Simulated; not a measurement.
# Timings for SiNH3OBrF: BLYP, CCSD(T) and more

SiNH3OBrF (SMILES N[Si](O)(F)Br) has 8 atoms, and is taken here as neutral and with spin multiplicity 1. A run at the CCSD(T)/def2-TZVPP level (225 basis functions) took 3.2 min, on 4 threads of an Arm Neoverse V1. Every run below took under five minutes.

Neighbour distances include: Si–Br 2.20 Å, Si–F 1.59 Å, Si–O 1.62 Å, Si–N 1.69 Å. Single points, run with an electronic-structure code. Hardware for each run: 4 threads of an Arm Neoverse V1.

| Method | Basis | Energy (hartree) | Correlation energy (hartree) | HOMO–LUMO gap (eV) | Dipole (D) | Wall time | Notes |
| --- | --- | --- | --- | --- | --- | --- | --- |
| BLYP-D4 | def2-TZVPP (225 functions) | −3095.60328 | – | 5.88 | – | 2.2 s |  |
| revPBE-D4 | def2-TZVPP (225 functions) | −3095.25605 | – | 6.07 | – | 2.1 s |  |
| B97M-V | def2-TZVPP (225 functions) | −3095.00184 | – | 6.77 | – | 8.0 s |  |
| r²SCAN-D4 | def2-TZVPP (225 functions) | −3095.46388 | – | 7.01 | 3.13 | 5.5 s | also forces |
| HF | aug-pcseg-2 (316 functions) | −3092.20027 | – | – | 3.20 | 8.5 s | also forces |
| CAM-B3LYP-D4 | def2-TZVPP (225 functions) | −3095.68035 | – | 10.55 | – | 3.9 s |  |
| HSE06-D4 | def2-TZVPP (225 functions) | −3094.94210 | – | 7.59 | – | 3.5 s |  |
| PBE0-D4 | def2-TZVPP (225 functions) | −3094.95444 | – | 8.36 | – | 3.1 s |  |
| B2PLYP | def2-TZVPP (225 functions) | −3094.96542 | – | – | – | 6.0 s | 17 frozen orbitals |
| MP2 | def2-QZVPP (420 functions) | −3093.73953 | −1.47817 | – | – | 21 s | 17 frozen orbitals |
| RPA@PBE | def2-TZVPP (225 functions) | −3093.77890 | −1.65194 | – | – | 4.9 s | 17 frozen orbitals |
| CCSD(T) | def2-TZVPP (225 functions) | −3093.33432 | −1.14332 | – | – | 3.2 min | 17 frozen orbitals |

With matching settings and hardware, B2PLYP/def2-TZVPP took about 2.7 times as long as BLYP-D4/def2-TZVPP, RPA@PBE/def2-TZVPP about 2.2 times and CCSD(T)/def2-TZVPP about 86 times. No ratio to BLYP-D4/def2-TZVPP is drawn for r²SCAN-D4/def2-TZVPP or MP2/def2-QZVPP, since the runs differ in settings.

The CCSD(T)/def2-TZVPP run was launched with `dft run in.yaml --threads 4 --pin off --events-out ev --progress --plain --max-ram 10444MiB`.

Times are wall-clock times, each measured once on a shared host, where other jobs can slow it. The program was a development build of December 2026, and later builds may differ in speed. Unless noted, its times include a search for a lower state from other starts. The results hold for the settings shown, and need not be converged.
